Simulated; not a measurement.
# Si3HF at 2 levels of theory: results, times and hardware

Si3HF has 5 atoms, and is taken here as neutral and with spin multiplicity 1. A run at the r²SCAN-D4/def2-SVP level (73 basis functions) took 2.1 s, on 1 thread of an Arm Neoverse V1.

Neighbour distances: Si–Si 2.18 to 2.25 Å, Si–F 1.65 Å. No bond of normal length joins Si3F and H, which come within 2.04 Å. Single points, run with an electronic-structure code. Hardware for each run: 1 thread of an Arm Neoverse V1.
- r²SCAN-D4 (def2-SVP, 73 functions; no search from other starts): 2.1 s; energy −968.31936 hartree
- HF (STO-3G, 33 functions): 0.24 s; energy −955.14192 hartree

No cost ratio is given, since the runs differ in settings.

The r²SCAN-D4/def2-SVP run was launched with `dft run input.yaml --threads 1 --pin off --max-ram 2610MiB --events-out events.jsonl --progress --plain --runs-dir runs`.

Each time is the wall time of a single run on a host shared with other jobs, which makes it rough. The times of the program are those of a development build of December 2026. Unless noted, its times include a search for a lower state from other starts. The results hold for the settings shown, and need not be converged.
